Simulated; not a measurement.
Li3H3S3 at 12 levels of theory: results, times and hardware

Li3H3S3 has 9 atoms, and is taken here as neutral and with spin multiplicity 1. A run at the CCSD(T)/def2-TZVPP level (225 basis functions) finished in 24 s, on 4 threads of an AMD EPYC 9R45 (Zen 5), building on an earlier run. Every run below took under a minute.

Neighbour distances: Li–S 2.32 Å, S–H 1.35 Å. Single points, computed with an electronic-structure code. Settings: no search from other starts. Hardware for each run: 4 threads of an AMD EPYC 9R45 (Zen 5).

Method      Basis                       Energy (hartree)  Correlation energy (hartree)  HOMO–LUMO gap (eV)  Wall time  Notes
PBE-D4      def2-TZVP (171 functions)   −1218.64677       –                             4.47                0.55 s     started from an earlier run
revPBE-D4   def2-TZVP (171 functions)   −1219.02347       –                             4.47                0.60 s     started from an earlier run
B97M-V      def2-TZVP (171 functions)   −1219.00579       –                             4.83                2.0 s      started from an earlier run
r²SCAN-D4   def2-TZVP (171 functions)   −1219.13558       –                             5.24                1.1 s      started from an earlier run
HF          STO-3G (45 functions)       −1203.65455       –                             11.06               0.10 s
BHLYP-D4    def2-TZVP (171 functions)   −1219.23742       –                             7.70                0.80 s     started from an earlier run
r²SCAN0-D4  def2-TZVP (171 functions)   −1219.12352       –                             6.71                1.3 s      started from an earlier run
ωB97X-V     def2-TZVP (171 functions)   −1219.03821       –                             9.93                2.0 s      started from an earlier run
B2PLYP      def2-TZVP (171 functions)   −1218.82793       –                             –                   1.3 s      15 frozen orbitals; started from an earlier run
MP2         def2-TZVP (171 functions)   −1217.64212       −0.65443                      –                   0.55 s     15 frozen orbitals; started from an earlier run
RPA@PBE     def2-TZVP (171 functions)   −1218.11203       −1.16614                      –                   1.2 s      15 frozen orbitals; started from an earlier run
CCSD(T)     def2-TZVPP (225 functions)  −1217.77026       −0.77892                      –                   24 s       15 frozen orbitals; started from an earlier run

No ratio to PBE-D4/def2-TZVP is drawn for the higher levels, because of different settings or a start from an earlier run.

The CCSD(T)/def2-TZVPP run was launched with:
    dft run in.yaml --threads 4 --pin off --events-out ev --progress --plain --max-ram 3916MiB

Times are wall-clock times, each measured once on a host shared with other jobs, which makes it rough. The times of the program are those of a development build of December 2026. The results hold for the settings shown, and need not be converged.
